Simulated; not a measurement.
# How long does HSE06 take for In16AlO24?

The system is a supercell of composition In16AlO24 with a charge of +3 per cell. A run at the HSE06 level (41 atoms, 1×1×1 shifted k mesh) took 35 s, on 8 threads of an Intel Xeon 6975P-C (Granite Rapids), building on an earlier run. Every run below took under a minute.

Cell: 41 atoms, edges of 8.911 Å, angles of 109.5°, 13.28 Å³ per atom. Single points with forces, populations and analysis of states, computed with an electronic-structure code. Settings: plane waves to 420 eV with PAW; no spin polarisation; started from an earlier run. Hardware for each run: 8 threads of an Intel Xeon 6975P-C (Granite Rapids).
- PBE (2×2×2 shifted mesh): 7.7 s; gap 2.05 eV, largest force 0.058 eV/Å
- HSE06 (1×1×1 shifted mesh): 35 s; gap 4.67 eV, largest force 0.285 eV/Å

No ratio is drawn from the two times, since the runs differ in settings.

The HSE06 run was launched with `dft run input.yaml --threads 8 --pin off --max-ram 18841MiB --backend cpu --events-out ev --progress --plain --runs-dir out`.

Times are wall-clock times, each measured once on a shared host, where other jobs can slow it. The times of the program are those of a development build of December 2026. Gaps lie between the cell's highest filled and lowest empty level on the k mesh. The 1×1×1 mesh is coarse, and a denser one would cost more. The results hold for the settings shown, and need not be converged.
